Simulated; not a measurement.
# What PBE and PBE0 cost for AsS3

AsS3 has 4 atoms, and is taken here with a charge of −1 and with spin multiplicity 1. A run at the PBE0-D4/def2-TZVPD level (192 basis functions) took 3.7 s, on 4 threads of an Arm Neoverse V1, building on an earlier run. Every run below took under ten seconds.

Neighbour distances: As–S 2.03 to 2.57 Å, S–S 2.01 Å. Single points, computed with an electronic-structure code. Settings: def2-TZVPD (192 functions); no search from other starts; started from an earlier run. Each run used 4 threads of an Arm Neoverse V1.
- PBE-D4: 1.9 s; energy −3429.79223 hartree, HOMO–LUMO gap 1.45 eV
- r²SCAN-D4: 4.9 s; energy −3430.52887 hartree, HOMO–LUMO gap 1.65 eV
- PBE0-D4: 3.7 s; energy −3429.93203 hartree, HOMO–LUMO gap 3.16 eV

No ratio to PBE-D4 is drawn for r²SCAN-D4 or PBE0-D4, because of a start from an earlier run. The highest filled level lies above zero in at least one run, where the extra charge is then held only by the finite basis.

The PBE0-D4 run was launched with `dft run in.yaml --threads 4 --pin off --events-out ev --progress --plain --max-ram 3916MiB`.

Each time is the wall time of a single run on a host shared with other jobs, which makes it rough. The times of the program are those of a development build of December 2026. Results belong to these settings; their convergence is not shown here.
